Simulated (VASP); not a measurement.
# Timings for TaNi: PBE and r²SCAN

The system is a periodic cell of composition TaNi. A run at the r²SCAN level (2 atoms, 3×3×3 k mesh) took 57 s in VASP, with 1 MPI rank on an Intel Xeon. Every run below took under a minute.

Cell: 2 atoms, space group P1, edges of 3.754, 3.796 and 3.737 Å, angles of 61.7°, 61.5° and 64.8°, 19.90 Å³ per atom. Single points with forces, stress and populations, computed with VASP 6.6.1. Settings: plane waves to 520 eV with PAW (Ni, Ta_pv); a 3×3×3 k mesh; spin-polarised. Each run used 1 MPI rank on an Intel Xeon.

| Method | Gap (eV) | Pressure (GPa) | Largest force (eV/Å) | Wall time |
| --- | --- | --- | --- | --- |
| PBE | none | 5.1 | 1.715 | 15 s |
| r²SCAN | none | 1.7 | 1.639 | 57 s |

No cost ratio is given, because of possibly different states. The forces show that the atoms are well away from equilibrium. The time of r²SCAN includes a first step with PBE, which took 13 s.

Each step of the r²SCAN run was launched with `mpirun -np 1 vasp_std > vasp.out`.

Each time is the wall time of a single run on a host shared with other jobs, which makes it rough. The 3×3×3 mesh is coarse, and a denser one would cost more. Some runs may not have reached the lowest state. Results belong to these settings; their convergence is not shown here.
